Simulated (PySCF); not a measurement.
C5H11NO at 2 levels of theory: results, times and hardware

C5H11NO (SMILES CN(C)CCC=O) has 18 atoms, and is taken here as neutral and with spin multiplicity 1. A TDDFT calculation at the PBE0/def2-SVPD level (231 basis functions) finished in 41 s in PySCF, on 1 thread of an Arm Neoverse V1.

Neighbour distances: C–O 1.20 Å, C–N 1.45 Å, C–C 1.50 to 1.53 Å, C–H 1.09 to 1.11 Å. TDDFT calculations with polarisability, run with PySCF 2.14.0 (with in-house routines). Settings: def2-SVPD (231 functions); density fitting. Each run used 1 thread of an Arm Neoverse V1.

Method  Lowest singlet excitation (eV)  HOMO–LUMO gap (eV)  Wall time  Notes
BLYP    3.28                            3.22                32 s       3 singlets
PBE0    4.26                            5.70                41 s       6 singlets and 2 triplets; also fields on a grid

No cost ratio is given, since the runs differ in settings.

Each time is the wall time of a single run on a host shared with other jobs, which makes it rough. Results belong to these settings; their convergence is not shown here.
